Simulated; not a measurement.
GaAlSiH4O at 2 levels of theory: results, times and hardware

GaAlSiH4O has 8 atoms, and is taken here as neutral and with spin multiplicity 1. A run at the CCSD(T)/def2-SVP level (102 basis functions) needed 4.2 s, on 2 threads of an Intel Xeon 6975P-C (Granite Rapids).

Neighbour distances include: Ga–Si 2.54 Å, Ga–Al 2.53 Å, Al–Si 2.75 Å, Si–O 1.64 Å. Single points, run with an electronic-structure code. Hardware for each run: 2 threads of an Intel Xeon 6975P-C (Granite Rapids).

Method   Basis                       Energy (hartree)  Correlation energy (hartree)  Wall time  Notes
MP2      def2-TZVPP (219 functions)  −2532.02599       −0.66028                      3.3 s      20 frozen orbitals
CCSD(T)  def2-SVP (102 functions)    −2531.43047       −0.60226                      4.2 s      20 frozen orbitals

No cost ratio is given, since the runs differ in settings.

The CCSD(T)/def2-SVP run was launched with:
    dft run input.yaml --threads 2 --pin off --max-ram 4350MiB --events-out events.jsonl --progress --plain --runs-dir runs

Times are wall-clock times, each measured once on a host shared with other jobs, which makes it rough. The times of the program are those of a development build of December 2026. Unless noted, its times include a search for a lower state from other starts. The results hold for the settings shown, and need not be converged.
